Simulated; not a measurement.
# C2H4LiO2 at 2 levels of theory: results, times and hardware

C2H4LiO2 has 9 atoms, and is taken here as neutral and with spin multiplicity 2. A run at the CCSD(T)/def2-SVP level (85 basis functions) finished in 20 s, on 2 threads of an Arm Neoverse V1. Every run below took under a minute.

Neighbour distances include: C–O 1.31 to 1.49 Å, C–C 1.47 Å, Li–O 1.77 to 1.91 Å, Li–C 2.33 Å. Single points, run with an electronic-structure code. Settings: unrestricted. Each one ran with 2 threads of an Arm Neoverse V1.
- MP2 (def2-TZVPP, 199 functions; 4 frozen orbitals): 5.4 s; energy −236.17233 hartree, correlation energy −0.84375 hartree
- CCSD(T) (def2-SVP, 85 functions; 4 frozen orbitals): 20 s; energy −235.74567 hartree, correlation energy −0.69409 hartree

No cost ratio is given, since the runs differ in settings.

The CCSD(T)/def2-SVP run was launched with `dft run input.yaml --threads 2 --pin off --max-ram 4350MiB --events-out events.jsonl --progress --plain --runs-dir runs`.

Times are wall-clock times, each measured once on a shared host, where other jobs can slow it. The program was a development build of December 2026, and later builds may differ in speed. Unless noted, its times include a search for a lower state from other starts. The results hold for the settings shown, and need not be converged.
